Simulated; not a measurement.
# The cost of calculations on CHGeLiO

CHGeLiO (SMILES O=[C]1[Li-][GeH+]1) has 5 atoms, and is taken here as neutral and with spin multiplicity 1. A run at the r²SCAN-D4/def2-SVP level (74 basis functions) finished in 5.2 s, on 1 thread of an AMD EPYC (Zen 3). Every run below took under ten seconds.

Neighbour distances include: Ge–C 1.85 Å, Li–Ge 2.48 Å, C–O 1.18 Å, Li–C 2.20 Å. Single points, run with an electronic-structure code. Each one ran with 1 thread of an AMD EPYC (Zen 3).

| Method | Basis | Energy (hartree) | Wall time | Notes |
| --- | --- | --- | --- | --- |
| r²SCAN-D4 | def2-SVP (74 functions) | −2198.00817 | 5.2 s | no search from other starts |
| HF | STO-3G (34 functions) | −2170.84626 | 0.97 s |  |

No cost ratio is given, since the runs differ in settings.

The r²SCAN-D4/def2-SVP run was launched with `dft run input.yaml --threads 1 --pin off --max-ram 2610MiB --events-out events.jsonl --progress --plain --runs-dir runs`.

Times are wall-clock times, each measured once on a shared host, where other jobs can slow it. The times of the program are those of a development build of December 2026. Unless noted, its times include a search for a lower state from other starts. The results hold for the settings shown, and need not be converged.
